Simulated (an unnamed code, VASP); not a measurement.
# The cost of calculations on LiBiSe2

The system is a crystal of composition LiBiSe2. A run at the HSE06 level (4 atoms, 4×4×4 k mesh) finished in 2.4 min in the unnamed code, on 2 threads of an Intel Xeon Platinum 8259CL (Cascade Lake).

Cell: 4 atoms, space group P4/mmm, edges of 4.148, 4.148 and 5.688 Å, angles of 90°, 24.46 Å³ per atom. Single points with forces, stress and bands on a path, computed with the unnamed code. Settings: no spin polarisation. Each one ran with 2 threads of an Intel Xeon Platinum 8259CL (Cascade Lake).

| Method | Basis | k mesh | Gap (eV) | Pressure (GPa) | Wall time |
| --- | --- | --- | --- | --- | --- |
| PBE | PAW, 420 eV | 6×6×4 | none | 0.9 | 6.1 s |
| r²SCAN | PAW, 500 eV | 6×6×4 | 0.32 | 0.0 | 9.2 s |
| HSE06 | PAW, 420 eV | 4×4×4 | 0.33 | −0.7 | 2.4 min |

No ratio to PBE is drawn for r²SCAN or HSE06, since the runs differ in settings.

The cell is the same as above. Single points with forces and stress, run with VASP 6.6.1. Settings: no spin polarisation.

| Method | Basis | k mesh | Gap (eV) | Pressure (GPa) | Notes |
| --- | --- | --- | --- | --- | --- |
| PBE | PAW (Bi_d, Li_sv, Se), 520 eV | 6×6×4 | 0.24 | – |  |
| r²SCAN | PAW (Bi_d, Li_sv, Se), 520 eV | 6×6×4 | 0.32 | – |  |
| PBE0 | PAW (Bi_d, Li_sv, Se), 650 eV | 4×4×4 | 0.70 | −0.9 | also fields on a grid |

The gap is 0.08 eV wider with r²SCAN than with PBE.

The starting cell is the same as above. Relaxation of cell and atoms, run with the unnamed code. Settings: plane waves to 420 eV with PAW; a 4×4×4 k mesh; no spin polarisation. HSE06 took 4.1 min on 2 threads of an Intel Xeon Platinum 8259CL (Cascade Lake). Result: relaxed volume 24.16 Å³/atom, gap 0.39 eV.

Starting cell: 4 atoms, space group P4/mmm, edges of 4.172, 4.172 and 5.722 Å, angles of 90°, 24.90 Å³ per atom. Relaxations of cell and atoms, run with the unnamed code. Settings: a 6×6×4 k mesh; no spin polarisation. Hardware for each run: 2 threads of an Intel Xeon Platinum 8259CL (Cascade Lake).

| Method | Basis | Relaxed volume (Å³/atom) | Gap (eV) | Wall time | Notes |
| --- | --- | --- | --- | --- | --- |
| PBEsol | PAW, 420 eV | 23.83 | 0.20 | 13 s |  |
| r²SCAN | PAW, 500 eV | 24.46 | 0.32 | 31 s | also fields on a grid |

No ratio is drawn from the two times, since the runs differ in settings.

The HSE06 (single point) run was launched with `dft run input.yaml --threads 2 --pin off --max-ram 2211MiB --backend cpu --events-out ev --progress --plain --runs-dir out`.

Each time is the wall time of a single run on a shared host, where other jobs can slow it. The unnamed code was a development build of December 2026, and later builds may differ in speed. Gaps are read on the k mesh, which can miss the band edges. Results belong to these settings; their convergence is not shown here.
